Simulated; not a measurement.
# Timings for CH6B2Si: PBE, CCSD(T) and more

CH6B2Si has 10 atoms, and is taken here as neutral and with spin multiplicity 1. A run at the CCSD(T)/def2-TZVPP level (219 basis functions) needed 20 s, on 2 threads of an AMD EPYC 9R45 (Zen 5).

Neighbour distances include: B–Si 2.00 Å, B–C 1.43 to 1.44 Å, B–B 1.71 Å, Si–H 1.49 Å. Single points, run with an electronic-structure code. Settings: def2-TZVPP (219 functions). Hardware for each run: 2 threads of an AMD EPYC 9R45 (Zen 5).
- PBE-D4: 0.90 s; energy −380.60938 hartree
- r²SCAN-D4: 1.5 s; energy −380.81474 hartree
- B3LYP-D4: 1.1 s; energy −380.94840 hartree
- PBE0-D4: 1.2 s; energy −380.65992 hartree, HOMO–LUMO gap 7.40 eV
- ωB97M-V: 3.2 s; energy −380.82167 hartree
- CCSD(T) (8 frozen orbitals): 20 s; energy −380.21862 hartree, correlation energy −0.56471 hartree

With matching settings and hardware, ωB97M-V took about 2.2 times as long as r²SCAN-D4, and CCSD(T) about 13 times.

The CCSD(T) run was launched with `dft run in.yaml --threads 2 --pin off --events-out ev --progress --plain --max-ram 4352MiB`.

Times are wall-clock times, each measured once on a host shared with other jobs, which makes it rough. The program was a development build of December 2026, and later builds may differ in speed. Unless noted, its times include a search for a lower state from other starts. The results hold for the settings shown, and need not be converged.
